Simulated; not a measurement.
# C3H4Li: results and run times by method

C3H4Li (SMILES [Li]1[CH]2[CH][CH2]->12) has 8 atoms, and is taken here as neutral and with spin multiplicity 2. A run at the r²SCAN-D4/def2-SVP level (71 basis functions) needed 8.7 s, on 1 thread of an Intel Xeon at 2.5 GHz (Skylake/Cascade Lake). Every run below took under ten seconds.

Neighbour distances: C–C 1.39 to 1.54 Å, Li–C 1.98 to 2.42 Å, C–H 1.07 to 1.11 Å. Single points, computed with an electronic-structure code. Settings: unrestricted. Hardware for each run: 1 thread of an Intel Xeon at 2.5 GHz (Skylake/Cascade Lake).

| Method | Basis | Energy (hartree) | Wall time | Notes |
| --- | --- | --- | --- | --- |
| r²SCAN-D4 | def2-SVP (71 functions) | −123.93778 | 8.7 s | no search from other starts |
| HF | STO-3G (24 functions) | −121.70439 | 1.9 s |  |

No cost ratio is given, since the runs differ in settings.

The r²SCAN-D4/def2-SVP run was launched with `dft run input.yaml --threads 1 --pin off --max-ram 2610MiB --events-out events.jsonl --progress --plain --runs-dir runs`.

Times are wall-clock times, each measured once on a host shared with other jobs, which makes it rough. The times of the program are those of a development build of December 2026. Unless noted, its times include a search for a lower state from other starts. The results hold for the settings shown, and need not be converged.
